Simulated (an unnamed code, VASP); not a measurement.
# HfTeSe4 at 2 levels of theory: results, times and hardware

The system is a crystal of composition HfTeSe4. A relaxation of cell and atoms at the r²SCAN+rVV10 level (6 atoms, 6×6×6 k mesh) needed 32 min in VASP, with 1 MPI rank on an Intel Xeon.

Starting cell: 6 atoms, space group F-43m, edges of 5.612 Å, angles of 60°, 20.83 Å³ per atom. Relaxation of cell and atoms, run with VASP 6.6.1. Settings: plane waves to 550 eV with PAW (Hf_pv, Se, Te); a 6×6×6 k mesh; no spin polarisation. r²SCAN+rVV10 took 32 min with 1 MPI rank on an Intel Xeon. Result: relaxed volume 21.37 Å³/atom, no gap.

The time of r²SCAN+rVV10 includes a first relaxation with PBE, which took 3.7 min.

Starting cell: 6 atoms, space group F-43m, edges of 6.270 Å, angles of 60°, 29.05 Å³ per atom. Relaxation of cell and atoms, run with the unnamed code. Settings: plane waves to 420 eV with PAW; a 4×4×4 k mesh; no spin polarisation. PBE result: relaxed volume 21.92 Å³/atom, no gap.

Each step of the r²SCAN+rVV10 run was launched with `mpirun -np 1 vasp_std > vasp.out`.

Times are wall-clock times, each measured once on a shared host, where other jobs can slow it. The unnamed code was a development build of December 2026. The results hold for the settings shown, and need not be converged.
